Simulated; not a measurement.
# The cost of calculations on GaGeNH2F2

GaGeNH2F2 has 7 atoms, and is taken here as neutral and with spin multiplicity 1. A run at the CCSD(T)/def2-SVP level (116 basis functions) took 18 s, on 2 threads of an Intel Xeon Platinum 8259CL (Cascade Lake).

Neighbour distances include: Ge–F 1.78 Å, Ga–F 1.76 Å, Ge–N 1.85 Å, Ga–N 1.83 Å. Single points, computed with an electronic-structure code. Each run used 2 threads of an Intel Xeon Platinum 8259CL (Cascade Lake).
- PBE0 (def2-TZVPD, 243 functions; also forces): 12 s; energy −4256.96844 hartree, HOMO–LUMO gap 5.82 eV, dipole 2.17 D
- MP2 (def2-TZVPP, 217 functions; 21 frozen orbitals): 7.2 s; energy −4254.51165 hartree, correlation energy −1.16519 hartree
- CCSD(T) (def2-SVP, 116 functions; 21 frozen orbitals): 18 s; energy −4253.49265 hartree, correlation energy −0.98578 hartree

No ratio to PBE0/def2-TZVPD is drawn for MP2/def2-TZVPP or CCSD(T)/def2-SVP, since the runs differ in settings.

Another geometry was used too. Neighbour distances include: Ge–F 1.83 Å, Ga–F 1.74 Å, Ge–N 1.84 Å, Ga–N 1.85 Å. Single point, computed with an electronic-structure code. Settings: def2-SVP (116 functions); no search from other starts. r²SCAN-D4 took 2.4 s on 2 threads of an Intel Xeon Platinum 8259CL (Cascade Lake). Result: energy −4256.77885 hartree, HOMO–LUMO gap 4.31 eV.

The CCSD(T)/def2-SVP run was launched with `dft run input.yaml --threads 2 --pin off --max-ram 4350MiB --events-out events.jsonl --progress --plain --runs-dir runs`.

Times are wall-clock times, each measured once on a host shared with other jobs, which makes it rough. The times of the program are those of a development build of December 2026. Unless noted, its times include a search for a lower state from other starts. The results hold for the settings shown, and need not be converged.
